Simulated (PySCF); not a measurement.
# The cost of calculations on C6H11N

C6H11N (SMILES N=C1CCCCC1) has 18 atoms, and is taken here as neutral and with spin multiplicity 1. A TDDFT calculation at the PBE0/def2-SVPD level (228 basis functions) took 46 s in PySCF, on 1 thread of an Arm Neoverse V2.

Neighbour distances: C–N 1.26 Å, C–C 1.50 to 1.53 Å, N–H 1.02 Å, C–H 1.09 Å. TDDFT calculations with polarisability, run with PySCF 2.14.0 (with in-house routines). Settings: def2-SVPD (228 functions); density fitting. Each one ran with 1 thread of an Arm Neoverse V2.
- KT2 (6 singlets): 48 s; lowest singlet excitation 5.00 eV, HOMO–LUMO gap 4.77 eV
- PBE0 (6 singlets and 2 triplets; also fields on a grid): 46 s; lowest singlet excitation 5.24 eV, HOMO–LUMO gap 7.08 eV
- WP04 (6 singlets and 2 triplets): 37 s; lowest singlet excitation 5.30 eV, HOMO–LUMO gap 6.15 eV

No ratio to KT2 is drawn for PBE0 or WP04, since the runs differ in settings.

Each time is the wall time of a single run on a host shared with other jobs, which makes it rough. The results hold for the settings shown, and need not be converged.
